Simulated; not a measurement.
How long does r²SCAN take for C4H5ClOS?

C4H5ClOS (SMILES COC(=C=S)CCl) has 12 atoms, and is taken here as neutral and with spin multiplicity 1. A run at the r²SCAN-D4/def2-SVP level (131 basis functions) took 1.7 s, on 4 threads of an Arm Neoverse V1. Every run below took under ten seconds.

Neighbour distances include: C–Cl 1.81 Å, C–S 1.55 Å, C–O 1.38 to 1.42 Å, C–C 1.31 to 1.50 Å. Single points, run with an electronic-structure code. Each run used 4 threads of an Arm Neoverse V1.

Method     Basis                     Energy (hartree)  Wall time  Notes
r²SCAN-D4  def2-SVP (131 functions)  −1088.34906       1.7 s      no search from other starts
HF         STO-3G (48 functions)     −1074.03886       0.20 s

No cost ratio is given, since the runs differ in settings.

The r²SCAN-D4/def2-SVP run was launched with:
    dft run input.yaml --threads 4 --pin off --max-ram 7830MiB --events-out events.jsonl --progress --plain --runs-dir runs

Times are wall-clock times, each measured once on a shared host, where other jobs can slow it. The times of the program are those of a development build of December 2026. Unless noted, its times include a search for a lower state from other starts. Results belong to these settings; their convergence is not shown here.
